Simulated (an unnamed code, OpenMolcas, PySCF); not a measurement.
# How long does CCSD(T) take for CHP?

CHP has 3 atoms, and is taken here as neutral and with spin multiplicity 3, which need not be its ground state. A run at the CCSD(T)/def2-QZVPP level (157 basis functions) needed 41 s in the unnamed code, on 4 threads of an Arm Neoverse V2.

Neighbour distances: C–P 1.67 Å, C–H 1.09 Å. Single points, computed with the unnamed code.

| Method | Basis | Energy (hartree) | Correlation energy (hartree) | Dipole (D) | Wall time | Hardware | Notes |
| --- | --- | --- | --- | --- | --- | --- | --- |
| PBE | 6-31G (24 functions) | −379.62531 | – | – | 1.1 s | 1 thread, AMD EPYC 7R13 (Zen 3) | unrestricted |
| r²SCAN | 6-31G (24 functions) | −379.78646 | – | 0.96 | 2.3 s | 1 thread, AMD EPYC 7R13 (Zen 3) | unrestricted; also forces |
| HF | 6-31G (24 functions) | −378.99515 | – | – | 0.28 s | 1 thread, AMD EPYC 7R13 (Zen 3) | unrestricted |
| B3LYP | 6-31G (24 functions) | −379.85303 | – | – | 0.55 s | 1 thread, AMD EPYC 7R13 (Zen 3) | unrestricted |
| HSE06 | 6-31G (24 functions) | −379.64551 | – | – | 0.64 s | 1 thread, AMD EPYC 7R13 (Zen 3) | unrestricted |
| ωB97M-V | 6-31G (24 functions) | −379.78964 | – | 0.91 | 2.9 s | 1 thread, AMD EPYC 7R13 (Zen 3) | unrestricted; also forces |
| B2PLYP | 6-31G (24 functions) | −379.62785 | – | – | 0.66 s | 1 thread, AMD EPYC 7R13 (Zen 3) | 6 frozen orbitals; unrestricted |
| RPA@PBE | 6-31G (24 functions) | −379.18928 | −0.21496 | – | 1.8 s | 1 thread, AMD EPYC 7R13 (Zen 3) | 6 frozen orbitals; unrestricted |
| CCSD(T) | 6-31G (24 functions) | −379.13526 | −0.14862 | – | 1.9 s | 1 thread, AMD EPYC 7R13 (Zen 3) | 6 frozen orbitals; unrestricted; also forces |
| CCSD(T) | def2-QZVPP (157 functions) | −379.39513 | −0.30618 | – | 41 s | 4 threads, Arm Neoverse V2 | 6 frozen orbitals; unrestricted |
| CCSDT(Q) | 6-31G (24 functions) | −379.13882 | −0.15218 | – | 4.6 s | 1 thread, AMD EPYC 7R13 (Zen 3) | 6 frozen orbitals; unrestricted |
| CCSDTQ | 6-31G (24 functions) | −379.13853 | −0.15189 | – | 21 s | 1 × NVIDIA H100 + 2 threads, AMD EPYC 7R13 (Zen 3) | 6 frozen orbitals; unrestricted |
| full CI | 6-31G (24 functions) | −379.13856 | – | – | 15 s | 1 × NVIDIA H100 + 2 threads, AMD EPYC 7R13 (Zen 3) | 6 frozen orbitals; restricted open-shell |

No ratio to PBE/6-31G is drawn for the higher levels, because of different hardware or settings or searches for a lower state. Some correlated runs don't start from the lowest Hartree–Fock determinant. ⟨S²⟩ of the unrestricted determinant reaches 2.43, against 2.00 for a pure spin state. CCSDTQ/6-31G lies 3.27 millihartree below CCSD(T)/6-31G. The T1 diagnostic reaches 0.074, so coupled cluster is less dependable here than usual.

Another geometry was used too. Neighbour distances: C–P 1.55 Å, C–H 1.06 Å. Single points, run with PySCF 2.14.0. Settings: cc-pVTZ (78 functions); unrestricted. Each run used 1 thread of an Arm Neoverse V1.

| Method | Energy (hartree) | Correlation energy (hartree) | Dipole (D) | Notes |
| --- | --- | --- | --- | --- |
| PBE | −379.67698 | – | 1.14 |  |
| r²SCAN | −379.84219 | – | 1.21 |  |
| B3LYP | −379.91042 | – | 1.10 |  |
| B2PLYP | −379.73095 | – | – | 6 frozen orbitals |
| CCSD(T) | −379.34417 | −0.28197 | – | 6 frozen orbitals |

⟨S²⟩ of the unrestricted determinant reaches 2.17, against 2.00 for a pure spin state.

The geometry is the same as just above. Single points, run with OpenMolcas 26.06. Settings: STO-3G (15 functions). Each run used 1 thread of an Arm Neoverse V1.

| Method | Energy (hartree) | Dipole (D) | Notes |
| --- | --- | --- | --- |
| PBE | −375.25135 | 0.20 | unrestricted |
| r²SCAN | −375.43967 | 0.21 | unrestricted |
| HF | −374.69540 | 0.30 | unrestricted |
| B3LYP | −375.47731 | 0.17 | unrestricted |
| CCSD(T) | −374.81401 | – | 6 frozen orbitals; restricted open-shell |

⟨S²⟩ of the unrestricted determinant reaches 2.38, against 2.00 for a pure spin state.

The geometry is the same as just above. Single points, computed with the unnamed code. Settings: STO-3G (15 functions); unrestricted. Each one ran with 1 thread of an Arm Neoverse V1.

| Method | Energy (hartree) | Correlation energy (hartree) | Wall time | Notes |
| --- | --- | --- | --- | --- |
| PBE | −375.25135 | – | 14 s |  |
| MP2 | −374.74329 | −0.04788 | 0.44 s | 6 frozen orbitals |

No cost ratio is given, since the runs differ in settings. ⟨S²⟩ of the unrestricted determinant reaches 2.38, against 2.00 for a pure spin state.

The CCSD(T)/def2-QZVPP run was launched with `dft run in.yaml --threads 4 --pin off --events-out ev --progress --plain --max-ram 9574MiB`.

Times are wall-clock times, each measured once on a shared host, where other jobs can slow it. Other jobs may have used the GPU too. The times of the unnamed code are those of a development build of December 2026. Unless noted, its times include a search for a lower state from other starts. Results belong to these settings; their convergence is not shown here.
